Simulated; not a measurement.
# Timings for C4H14NOSbSi: LDA, CCSD(T) and more

C4H14NOSbSi (SMILES CC[O][Sb]([SiH3])[N](C)C) has 22 atoms, and is taken here as neutral and with spin multiplicity 1. A run at the CCSD(T)/def2-TZVPP level (474 basis functions) needed 57 s, on one NVIDIA H100 GPU and 4 threads of an AMD EPYC 7R13 (Zen 3). Every run below took under a minute.

Neighbour distances include: Si–Sb 2.60 Å, Sb–O 1.98 Å, Sb–N 2.01 Å, C–O 1.41 Å. Single points, run with an electronic-structure code. Settings: core potential. Each run used one NVIDIA H100 GPU and 4 threads of an AMD EPYC 7R13 (Zen 3).

| Method | Basis | Energy (hartree) | Correlation energy (hartree) | HOMO–LUMO gap (eV) | Dipole (D) | Wall time | Notes |
| --- | --- | --- | --- | --- | --- | --- | --- |
| LDA | def2-TZVPP (474 functions) | −816.65346 | – | 3.24 | – | 2.2 s |  |
| revPBE-D4 | def2-TZVPP (474 functions) | −820.64379 | – | 3.38 | – | 2.4 s |  |
| B97M-V | def2-TZVPP (474 functions) | −820.59226 | – | 3.76 | – | 3.8 s |  |
| r²SCAN-D4 | def2-TZVPP (474 functions) | −820.59692 | – | 3.71 | 1.53 | 3.9 s | also forces |
| HSE06-D4 | def2-TZVPP (474 functions) | −820.22415 | – | 4.50 | – | 4.9 s |  |
| PBE0-D4 | def2-TZVPP (474 functions) | −820.25025 | – | 5.26 | – | 3.3 s |  |
| r²SCAN0-D4 | def2-TZVPP (474 functions) | −820.52848 | – | 5.51 | – | 4.6 s |  |
| B2PLYP | def2-TZVPP (474 functions) | −820.11322 | – | – | – | 4.6 s | 15 frozen orbitals |
| MP2 | def2-QZVPP (914 functions) | −819.22889 | −1.96564 | – | – | 8.0 s | 15 frozen orbitals |
| RPA@PBE | def2-TZVPP (474 functions) | −819.77078 | −2.64120 | – | – | 3.9 s | 15 frozen orbitals |
| CCSD(T) | def2-TZVPP (474 functions) | −819.00329 | −1.76610 | – | – | 57 s | 15 frozen orbitals |

No ratio to LDA/def2-TZVPP is drawn for the higher levels, because of different settings or a GPU on a shared host.

The CCSD(T)/def2-TZVPP run was launched with `dft run in.yaml --threads 4 --pin off --events-out ev --progress --plain --max-ram 46080MiB --backend cuda --devices 0, --max-vram 37GiB`.

Times are wall-clock times, each measured once on a host shared with other jobs, which makes it rough. Other jobs may have used the GPU too. The program was a development build of December 2026, and later builds may differ in speed. Unless noted, its times include a search for a lower state from other starts. The results hold for the settings shown, and need not be converged.
